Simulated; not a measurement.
# The cost of calculations on NiHg4

The system is a crystal of composition NiHg4. A run at the r²SCAN level (5 atoms, 8×8×8 k mesh) needed 3.0 min, on 1 thread of an Arm Neoverse V2. Every run below took under five minutes.

Cell: 5 atoms, space group Im-3m, edges of 5.343 Å, angles of 109.5°, 23.49 Å³ per atom. Single points with forces, stress, bands on a path, DOS, Bader charges and populations, run with an electronic-structure code. Settings: an 8×8×8 k mesh. Each run used 1 thread of an Arm Neoverse V2.

| Method | Basis | Gap (eV) | Pressure (GPa) | Wall time | Notes |
| --- | --- | --- | --- | --- | --- |
| PBE | PAW, 420 eV | none | 0.0 | 53 s | no spin polarisation; also fields on a grid |
| PBEsol | PAW, 420 eV | none | −4.6 | 54 s | no spin polarisation; also fields on a grid |
| r²SCAN | PAW, 500 eV | none | −2.7 | 3.0 min | spin-polarised |

No ratio to PBE is drawn for r²SCAN, since the runs differ in settings.

The r²SCAN run was launched with `dft run input.yaml --threads 1 --pin off --max-ram 2560MiB --backend cpu --events-out ev --progress --plain --runs-dir out`.

Times are wall-clock times, each measured once on a shared host, where other jobs can slow it. The times of the program are those of a development build of December 2026. With spin, its times can include a search for a lower state. Some runs may not have reached the lowest state. The results hold for the settings shown, and need not be converged.
